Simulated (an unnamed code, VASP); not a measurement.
# GaF: results and run times by method

The system is a crystal of composition GaF. A run at the evGW₀@PBE level (2 atoms, 4×4×4 k mesh) took 6.8 min in VASP, with 1 MPI rank on an Intel Xeon Platinum 8488C (Sapphire Rapids).

Cell: 2 atoms, space group F-43m, edges of 4.025 Å, angles of 60°, 23.06 Å³ per atom. Single points, run with VASP 6.6.1. Settings: no spin polarisation.

| Method | Basis | k mesh | Gap (eV) | Pressure (GPa) | Wall time | Hardware | Notes |
| --- | --- | --- | --- | --- | --- | --- | --- |
| PBE | PAW (F, Ga_d), 520 eV | 5×5×5 | 2.72 | −0.1 | 8.9 s | 1 MPI rank, Intel Xeon Platinum 8488C (Sapphire Rapids) |  |
| HF | PAW (F, Ga_d), 520 eV | 4×4×4 | 8.63 | 3.4 | 8.5 min | 1 MPI rank, AMD EPYC 9R45 (Zen 5) |  |
| B3LYP | PAW (F, Ga_d), 520 eV | 4×4×4 | 3.71 | 0.7 | 3.8 min | 1 MPI rank, Intel Xeon | also fields on a grid |
| HSE06 | PAW (F, Ga_d), 520 eV | 4×4×4 | 3.08 | −0.2 | 4.7 min | 1 MPI rank, Intel Xeon |  |
| PBE0 | PAW (F, Ga_d), 520 eV | 4×4×4 | 3.83 | −0.4 | 4.9 min | 1 MPI rank, Intel Xeon | also fields on a grid |
| evGW₀@PBE | PAW (F_GW, Ga_d_GW), 500 eV | 4×4×4 | 3.73 | – | 6.8 min | 1 MPI rank, Intel Xeon Platinum 8488C (Sapphire Rapids) | 114 bands; screening to 100 eV; 4 iterations; PRECFOCK = Fast |

No ratio to PBE is drawn for the higher levels, since the runs differ in hardware or settings. The 3.73 eV of evGW₀@PBE is a quasiparticle gap; its starting point has 2.27 eV. The times of HF, B3LYP, HSE06 and PBE0 include a first step with PBE, which took 4.8 s, 5.7 s, 6.2 s and 7.4 s. Of the 6.8 min for evGW₀@PBE, the GW step itself took 6.3 min.

Another cell: 2 atoms, space group F-43m, edges of 3.644 Å, angles of 60°, 17.11 Å³ per atom. Single points with forces and stress, run with the unnamed code. Settings: no spin polarisation.

| Method | Basis | k mesh | Gap (eV) | Pressure (GPa) | Hardware | Notes |
| --- | --- | --- | --- | --- | --- | --- |
| PBE | PAW, 420 eV | 6×6×6 | 0.79 | 14.5 | 1 thread, AMD EPYC 9R45 (Zen 5) |  |
| r²SCAN | PAW, 500 eV | 9×9×9 | 1.15 | 12.3 | 2 threads, Arm Neoverse V2 | also bands on a path and band characters |
| HF | PAW, 420 eV | 5×5×5 | 7.21 | 21.9 | 1 × NVIDIA H100 + 2 threads, AMD EPYC 7R13 (Zen 3) | also bands on a path and fields on a grid |
| r²SCANh | PAW, 500 eV | 5×5×5 | 2.14 | 12.6 | 1 × NVIDIA H100 + 2 threads, AMD EPYC 7R13 (Zen 3) | also bands on a path |

No ratio to PBE is drawn for r²SCAN or r²SCANh, since the runs differ in hardware and settings.

The starting cell is the same as just above. Relaxations of cell and atoms, run with VASP 6.6.1. Settings: plane waves to 600 eV with PAW (F, Ga_d); no spin polarisation.

| Method | k mesh | Relaxed volume (Å³/atom) | Gap (eV) | Wall time | Hardware |
| --- | --- | --- | --- | --- | --- |
| PBE | 6×6×6 | 22.89 | 2.24 | 27 s | 1 MPI rank, Intel Xeon 6975P-C (Granite Rapids) |
| r²SCAN | 9×9×9 | 21.77 | 2.37 | 13 min | 1 MPI rank, Intel Xeon Platinum 8488C (Sapphire Rapids) |
| HSE06 | 5×5×5 | 22.78 | 3.52 | 72 min | 1 MPI rank, Intel Xeon (Emerald Rapids) |

No ratio to PBE is drawn for r²SCAN or HSE06, since the runs differ in hardware and settings. The time of HSE06 includes a first relaxation with PBE, which took 29 s.

Each step of the evGW₀@PBE run was launched with `mpirun -np 1 vasp_std > vasp.out`.

Each time is the wall time of a single run on a shared host, where other jobs can slow it. Gaps are read on the k mesh, which can miss the band edges. The results hold for the settings shown, and need not be converged.
